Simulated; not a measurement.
# BSn29H48 at 3 levels of theory: results, times and hardware

BSn29H48 has 78 atoms, and is taken here with a charge of +1 and with spin multiplicity 1. A run at the PBE0-D4/def2-SVP level (1008 basis functions) needed 14 s, on one NVIDIA H100 GPU and 11 threads of an AMD EPYC 7R13 (Zen 3). Every run below took under a minute.

Neighbour distances: Sn–Sn 2.79 to 3.31 Å, B–Sn 2.26 to 2.31 Å, Sn–H 1.72 to 1.73 Å. Single points, computed with an electronic-structure code. Settings: def2-SVP (1008 functions); no search from other starts; density fitting; core potential. Each run used one NVIDIA H100 GPU and 11 threads of an AMD EPYC 7R13 (Zen 3).
- PBE-D4 (started from an earlier run): 7.5 s; energy −6268.31663 hartree, HOMO–LUMO gap 0.11 eV
- BHLYP-D4 (started from an earlier run): 16 s; energy −6266.52078 hartree, HOMO–LUMO gap 2.08 eV
- PBE0-D4: 14 s; energy −6268.68180 hartree, HOMO–LUMO gap 0.99 eV

No ratio to PBE-D4 is drawn for BHLYP-D4 or PBE0-D4, because of different settings or a start from an earlier run.

The PBE0-D4 run was launched with `dft run in.yaml --threads 11 --pin off --events-out ev --progress --plain --max-ram 110592MiB --backend cuda --devices 0, --max-vram 75GiB`.

Each time is the wall time of a single run on a host shared with other jobs, which makes it rough. The times of the program are those of a development build of December 2026. Results belong to these settings; their convergence is not shown here.
